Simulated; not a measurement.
# What PBE and CCSD(T) cost for C2H2OSi

C2H2OSi has 6 atoms, and is taken here as neutral and with spin multiplicity 1. A run at the CCSD(T)/def2-TZVPP level (163 basis functions) took 32 s, on 2 threads of an Arm Neoverse V1. Every run below took under a minute.

Neighbour distances: Si–C 1.72 Å, C–O 1.16 to 1.40 Å, Si–H 1.47 to 1.49 Å. Single points, run with an electronic-structure code. Settings: def2-TZVPP (163 functions). Hardware for each run: 2 threads of an Arm Neoverse V1.
- PBE-D4: 1.6 s; energy −441.63682 hartree
- r²SCAN-D4: 3.6 s; energy −441.84048 hartree
- B3LYP-D4: 2.2 s; energy −441.97928 hartree
- PBE0-D4: 2.1 s; energy −441.64705 hartree, HOMO–LUMO gap 4.24 eV
- ωB97M-V: 7.5 s; energy −441.87418 hartree
- CCSD(T) (8 frozen orbitals): 32 s; energy −441.19912 hartree, correlation energy −0.70115 hartree

At the same numerical settings on the same kind of machine, r²SCAN-D4 took about 2.2 times as long as PBE-D4, ωB97M-V about 4.7 times and CCSD(T) about 20 times.

The CCSD(T) run was launched with `dft run in.yaml --threads 2 --pin off --events-out ev --progress --plain --max-ram 4352MiB`.

Times are wall-clock times, each measured once on a host shared with other jobs, which makes it rough. The program was a development build of December 2026, and later builds may differ in speed. Unless noted, its times include a search for a lower state from other starts. Results belong to these settings; their convergence is not shown here.
